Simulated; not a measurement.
# AlH4SOCl: results and run times by method

AlH4SOCl has 8 atoms, and is taken here as neutral and with spin multiplicity 1. A geometry optimisation at the PBE0-D4/6-31G* level (80 basis functions) needed 47 s, on 1 thread of an Arm Neoverse V2. Every run below took under a minute.

Neighbour distances at the start include: Al–Cl 2.10 Å, Al–S 2.24 Å, S–H 1.35 Å, Al–H 1.57 Å. No bond of normal length joins AlH2SCl and H2O, which come within 2.60 Å. Geometry optimisation, run with an electronic-structure code. Settings: 6-31G* (80 functions). PBE0-D4 took 47 s on 1 thread of an Arm Neoverse V2. Result: energy −1178.04684 hartree, dipole 5.09 D.

Neighbour distances at the start include: Al–Cl 2.11 Å, Al–S 2.25 Å, S–H 1.36 Å, Al–H 1.57 Å. No bond of normal length joins AlH2SCl and H2O, which come within 2.60 Å. Geometry optimisation, run with an electronic-structure code. Settings: 6-31G* (80 functions). B3LYP-D4 took 23 s on 1 thread of an Intel Xeon 6975P-C (Granite Rapids). Result: energy −1178.59347 hartree, dipole 4.44 D.

The PBE0-D4 run was launched with `dft run input.yaml --threads 1 --pin off --max-ram 2048MiB --backend cpu --events-out ev --progress --plain --runs-dir out`.

Times are wall-clock times, each measured once on a shared host, where other jobs can slow it. The times of the program are those of a development build of December 2026. Unless noted, its times include a search for a lower state from other starts. The results hold for the settings shown, and need not be converged.
